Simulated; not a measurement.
# Timings for C10H16O6V: PBE, RPA@PBE and more

C10H16O6V has 33 atoms, and is taken here as neutral and with spin multiplicity 2. A run at the RPA@PBE/def2-SVP level (335 basis functions) took 5.5 s, on one NVIDIA H100 GPU and 2 threads of an AMD EPYC 7R13 (Zen 3), building on an earlier run. Every run below took under ten seconds.

Neighbour distances: V–O 1.76 to 2.10 Å, C–O 1.26 to 1.41 Å, C–C 1.40 to 1.52 Å, C–H 1.10 to 1.12 Å. Single points, computed with an electronic-structure code. Settings: unrestricted; no search from other starts. Each one ran with one NVIDIA H100 GPU and 2 threads of an AMD EPYC 7R13 (Zen 3).

| Method | Basis | Energy (hartree) | Correlation energy (hartree) | Wall time | Notes |
| --- | --- | --- | --- | --- | --- |
| PBE-D4 | def2-SVP (335 functions) | −1784.32160 | – | 3.7 s | started from an earlier run |
| r²SCAN-D4 | def2-TZVP (637 functions) | −1786.09126 | – | 9.0 s | density fitting; started from an earlier run |
| HF | STO-3G (114 functions) | −1759.80357 | – | 1.6 s |  |
| PBE0-D4 | def2-SVP (335 functions) | −1784.32093 | – | 4.4 s | started from an earlier run |
| MP2 | def2-SVP (335 functions) | −1782.16703 | −2.80933 | 3.7 s | 21 frozen orbitals; started from an earlier run |
| RPA@PBE | def2-SVP (335 functions) | −1783.53026 | −4.46039 | 5.5 s | 21 frozen orbitals; started from an earlier run |

No ratio to PBE-D4/def2-SVP is drawn for the higher levels, because of different settings or a start from an earlier run.

The RPA@PBE/def2-SVP run was launched with `dft run in.yaml --threads 2 --pin off --events-out ev --progress --plain --max-ram 31744MiB --backend cuda --devices 0, --max-vram 18GiB`.

Times are wall-clock times, each measured once on a host shared with other jobs, which makes it rough. Other jobs may have used the GPU too. The times of the program are those of a development build of December 2026. Results belong to these settings; their convergence is not shown here.
